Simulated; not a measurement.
What PBE and CCSDT(Q) cost for Al2HO

Al2HO has 4 atoms, and is taken here with a charge of +1 and with spin multiplicity 3, which need not be its ground state. A run at the CCSDT(Q)/cc-pVDZ level (55 basis functions) finished in 55 s, on 1 thread of an Arm Neoverse V2. Every run below took under a minute.

Neighbour distances: Al–Al 2.34 Å, Al–O 1.65 Å, O–H 0.95 Å. Single points, run with an electronic-structure code.

Method            Basis                    Energy (hartree)  Correlation energy (hartree)  Wall time  Hardware                                            Notes
BLYP              cc-pVDZ (55 functions)   −560.38128        –                             6.5 s      1 thread, Arm Neoverse V2                           unrestricted
PBE               cc-pVDZ (55 functions)   −560.03324        –                             2.1 s      1 thread, Arm Neoverse V2                           unrestricted
r²SCAN            cc-pVDZ (55 functions)   −560.29606        –                             6.0 s      1 thread, Arm Neoverse V2                           unrestricted
HF                cc-pVDZ (55 functions)   −559.03874        –                             0.99 s     1 thread, Arm Neoverse V2                           unrestricted
B3LYP             cc-pVDZ (55 functions)   −560.42126        –                             2.8 s      1 thread, Arm Neoverse V2                           unrestricted
PBE0              cc-pVDZ (55 functions)   −560.07919        –                             2.9 s      1 thread, Arm Neoverse V2                           unrestricted
ωB97M-V           cc-pVDZ (55 functions)   −560.33196        –                             11 s       1 thread, Arm Neoverse V2                           unrestricted
B2PLYP            cc-pVDZ (55 functions)   −560.08646        –                             2.6 s      1 thread, Arm Neoverse V2                           11 frozen orbitals; unrestricted
MP2               cc-pVDZ (55 functions)   −559.28899        −0.25252                      3.1 s      1 thread, Arm Neoverse V2                           11 frozen orbitals; restricted open-shell
RPA@PBE           cc-pVDZ (55 functions)   −559.44106        −0.42912                      3.4 s      1 thread, Arm Neoverse V2                           11 frozen orbitals; unrestricted
SC-NEVPT2(10,10)  cc-pVDZ (55 functions)   −559.27635        –                             33 s       1 thread, Arm Neoverse V2                           frozen core; restricted open-shell
CCSD(T)           cc-pVDZ (55 functions)   −559.31619        −0.27745                      4.9 s      1 thread, Arm Neoverse V2                           11 frozen orbitals; unrestricted
CCSD(T)           cc-pVTZ (112 functions)  −559.43719        −0.34863                      5.5 s      1 × NVIDIA H100 + 2 threads, AMD EPYC 7R13 (Zen 3)  11 frozen orbitals; unrestricted; also forces
CCSDT(Q)          cc-pVDZ (55 functions)   −559.31807        −0.27933                      55 s       1 thread, Arm Neoverse V2                           11 frozen orbitals; unrestricted

No ratio to PBE/cc-pVDZ is drawn for the higher levels, because of different hardware or settings or searches for a lower state. CCSDT(Q)/cc-pVDZ lies 1.88 millihartree below CCSD(T)/cc-pVDZ.

The CCSDT(Q)/cc-pVDZ run was launched with:
    dft run in.yaml --threads 1 --pin off --events-out ev --progress --plain --max-ram 2393MiB

Each time is the wall time of a single run on a host shared with other jobs, which makes it rough. Other jobs may have used the GPU too. The program was a development build of December 2026, and later builds may differ in speed. Unless noted, its times include a search for a lower state from other starts. Results belong to these settings; their convergence is not shown here.
